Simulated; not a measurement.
# NbRe at 2 levels of theory: results, times and hardware

The system is a crystal of composition NbRe. A relaxation of cell and atoms at the r²SCAN level (2 atoms, 22×22×12 k mesh) needed 6.8 min, on 1 thread of an Arm Neoverse V1. Every run below took under ten minutes.

Starting cell: 2 atoms, space group Cmmm, edges of 2.767, 2.767 and 4.530 Å, angles of 90°, 90° and 109.7°, 16.33 Å³ per atom. Relaxations of cell and atoms, run with an electronic-structure code. Settings: a 22×22×12 k mesh; no spin polarisation. Hardware for each run: 1 thread of an Arm Neoverse V1.
- PBE (plane waves to 420 eV with PAW; also fields on a grid): 3.4 min; relaxed volume 16.31 Å³/atom, no gap
- r²SCAN (plane waves to 500 eV with PAW): 6.8 min; relaxed volume 16.13 Å³/atom, no gap

No ratio is drawn from the two times, since the runs differ in settings.

The r²SCAN run was launched with `dft run input.yaml --threads 1 --pin off --max-ram 2560MiB --backend cpu --events-out ev --progress --plain --runs-dir out`.

Times are wall-clock times, each measured once on a shared host, where other jobs can slow it. The program was a development build of December 2026, and later builds may differ in speed. The results hold for the settings shown, and need not be converged.
